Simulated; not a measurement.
# What PBE and CCSD(T) cost for Si4H13OCl

Si4H13OCl has 19 atoms, and is taken here as neutral and with spin multiplicity 1. A run at the CCSD(T)/def2-TZVPP level (423 basis functions) finished in 27 s, on one NVIDIA H100 GPU and 4 threads of an AMD EPYC 7R13 (Zen 3).

Neighbour distances: Si–Si 2.33 to 2.47 Å, Si–H 1.48 to 1.52 Å, O–H 0.96 to 1.03 Å. No bond of normal length joins Si4H10, H2O, Cl and H, which come within 1.41 Å. The geometry comes from a search for a transition state. Single points, run with an electronic-structure code.

| Method | Basis | Energy (hartree) | Correlation energy (hartree) | HOMO–LUMO gap (eV) | Wall time | Hardware | Notes |
| --- | --- | --- | --- | --- | --- | --- | --- |
| BLYP-D4 | def2-TZVPP (423 functions) | −1701.21421 | – | – | 3.4 s | 1 × NVIDIA H100 + 4 threads, AMD EPYC 7R13 (Zen 3) |  |
| PBE-D4 | def2-TZVPP (423 functions) | −1700.36837 | – | – | 3.6 s | 1 × NVIDIA H100 + 4 threads, AMD EPYC 7R13 (Zen 3) |  |
| B97M-V | def2-TZVPP (423 functions) | −1700.79605 | – | – | 5.5 s | 1 × NVIDIA H100 + 4 threads, AMD EPYC 7R13 (Zen 3) |  |
| r²SCAN-D4 | def2-TZVPP (423 functions) | −1701.06415 | – | – | 5.5 s | 1 × NVIDIA H100 + 4 threads, AMD EPYC 7R13 (Zen 3) |  |
| HF | STO-3G (63 functions) | −1678.24545 | – | – | 0.35 s | 4 threads, AMD EPYC 7R13 (Zen 3) |  |
| B3LYP-D4 | def2-TZVPP (423 functions) | −1701.37500 | – | – | 3.9 s | 1 × NVIDIA H100 + 4 threads, AMD EPYC 7R13 (Zen 3) |  |
| PBE0-D4 | def2-TZVPP (423 functions) | −1700.52168 | – | 5.71 | 4.8 s | 1 × NVIDIA H100 + 4 threads, AMD EPYC 7R13 (Zen 3) |  |
| ωB97M-V | def2-TZVPP (423 functions) | −1701.05354 | – | – | 6.0 s | 1 × NVIDIA H100 + 4 threads, AMD EPYC 7R13 (Zen 3) |  |
| B2PLYP | def2-TZVPP (423 functions) | −1700.54338 | – | – | 6.5 s | 1 × NVIDIA H100 + 4 threads, AMD EPYC 7R13 (Zen 3) | 26 frozen orbitals |
| MP2 | def2-QZVPP (797 functions) | −1698.80212 | −1.10957 | – | 8.5 s | 1 × NVIDIA H100 + 4 threads, AMD EPYC 7R13 (Zen 3) | 26 frozen orbitals |
| RPA@PBE | def2-TZVPP (423 functions) | −1699.39160 | −1.85763 | – | 6.5 s | 1 × NVIDIA H100 + 4 threads, AMD EPYC 7R13 (Zen 3) | 26 frozen orbitals |
| CCSD(T) | def2-TZVPP (423 functions) | −1698.81302 | −1.17275 | – | 27 s | 1 × NVIDIA H100 + 4 threads, AMD EPYC 7R13 (Zen 3) | 26 frozen orbitals |

No ratio to PBE-D4/def2-TZVPP is drawn for the higher levels, because of different settings or a GPU on a shared host.

The CCSD(T)/def2-TZVPP run was launched with `dft run in.yaml --threads 4 --pin off --events-out ev --progress --plain --max-ram 46080MiB --backend cuda --devices 0, --max-vram 37GiB`.

Times are wall-clock times, each measured once on a host shared with other jobs, which makes it rough. Other jobs may have used the GPU too. The times of the program are those of a development build of December 2026. Unless noted, its times include a search for a lower state from other starts. The results hold for the settings shown, and need not be converged.
